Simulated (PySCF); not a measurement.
# The cost of calculations on C5H14BP

C5H14BP (SMILES [BH3-][PH+](CC)C1CC1) has 21 atoms, and is taken here as neutral and with spin multiplicity 1. An NMR calculation at the PBE0/pcSseg-1 level (196 basis functions) needed 27 s in PySCF, on 1 thread of an Arm Neoverse V2. Every run below took under a minute.

Neighbour distances include: C–P 1.81 to 1.83 Å, B–P 1.91 Å, C–C 1.49 to 1.52 Å, P–H 1.42 Å. NMR calculations, run with PySCF 2.14.0 (with in-house routines). Settings: pcSseg-1 (196 functions); density fitting. Hardware for each run: 1 thread of an Arm Neoverse V2.

| Method | Mean C shielding (ppm) | Mean H shielding (ppm) | HOMO–LUMO gap (eV) | Wall time | Notes |
| --- | --- | --- | --- | --- | --- |
| PBE | 170.9 | 29.93 | 6.57 | 36 s |  |
| PBE0 | 177.2 | 30.05 | 9.16 | 27 s | continuum solvent, chloroform |

No ratio is drawn from the two times, since the runs differ in settings.

Times are wall-clock times, each measured once on a host shared with other jobs, which makes it rough. The results hold for the settings shown, and need not be converged.
